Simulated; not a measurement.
# C2HGeO at 4 levels of theory: results, times and hardware

C2HGeO (SMILES O=C=[C]=[GeH]) has 5 atoms, and is taken here as neutral and with spin multiplicity 2. A run at the CCSD(T)/def2-SVP level (79 basis functions) finished in 34 s, on 1 thread of an Arm Neoverse V1. Every run below took under a minute.

Neighbour distances: Ge–C 1.82 Å, C–O 1.17 Å, C–C 1.30 Å, Ge–H 1.59 Å. Single points, computed with an electronic-structure code. Settings: unrestricted. Hardware for each run: 1 thread of an Arm Neoverse V1.
- PBE0 (def2-TZVPD, 177 functions; also forces): 19 s; energy −2228.56243 hartree, dipole 2.20 D
- MP2 (def2-TZVPP, 155 functions; 12 frozen orbitals): 46 s; energy −2227.23543 hartree, correlation energy −0.72669 hartree
- CCSD(T) (def2-SVP, 79 functions; 12 frozen orbitals): 34 s; energy −2226.72378 hartree, correlation energy −0.66005 hartree

No ratio to PBE0/def2-TZVPD is drawn for MP2/def2-TZVPP or CCSD(T)/def2-SVP, since the runs differ in settings.

Another geometry was used too. Neighbour distances: Ge–C 1.85 Å, C–O 1.17 Å, C–C 1.27 Å, Ge–H 1.61 Å. Single point, computed with an electronic-structure code. Settings: def2-SVP (79 functions); unrestricted; no search from other starts. r²SCAN-D4 took 3.9 s on 1 thread of an Arm Neoverse V1. Result: energy −2228.47849 hartree.

The CCSD(T)/def2-SVP run was launched with `dft run input.yaml --threads 1 --pin off --max-ram 2610MiB --events-out events.jsonl --progress --plain --runs-dir runs`.

Each time is the wall time of a single run on a host shared with other jobs, which makes it rough. The times of the program are those of a development build of December 2026. Unless noted, its times include a search for a lower state from other starts. The results hold for the settings shown, and need not be converged.
